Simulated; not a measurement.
# C5H6FNO2 at 2 levels of theory: results, times and hardware

C5H6FNO2 (SMILES COCc1cnc(F)o1) has 15 atoms, and is taken here as neutral and with spin multiplicity 1. A run at the r²SCAN-D4/def2-SVP level (156 basis functions) took 2.6 s, on 4 threads of an Arm Neoverse V1. Every run below took under ten seconds.

Neighbour distances include: C–F 1.31 Å, C–O 1.33 to 1.41 Å, C–N 1.28 to 1.37 Å, C–C 1.36 to 1.50 Å. Single points, run with an electronic-structure code. Each one ran with 4 threads of an Arm Neoverse V1.

| Method | Basis | Energy (hartree) | Wall time | Notes |
| --- | --- | --- | --- | --- |
| r²SCAN-D4 | def2-SVP (156 functions) | −498.50927 | 2.6 s | no search from other starts |
| HF | STO-3G (51 functions) | −489.96171 | 0.26 s |  |

No cost ratio is given, since the runs differ in settings.

The r²SCAN-D4/def2-SVP run was launched with `dft run input.yaml --threads 4 --pin off --max-ram 7830MiB --events-out events.jsonl --progress --plain --runs-dir runs`.

Times are wall-clock times, each measured once on a shared host, where other jobs can slow it. The times of the program are those of a development build of December 2026. Unless noted, its times include a search for a lower state from other starts. Results belong to these settings; their convergence is not shown here.
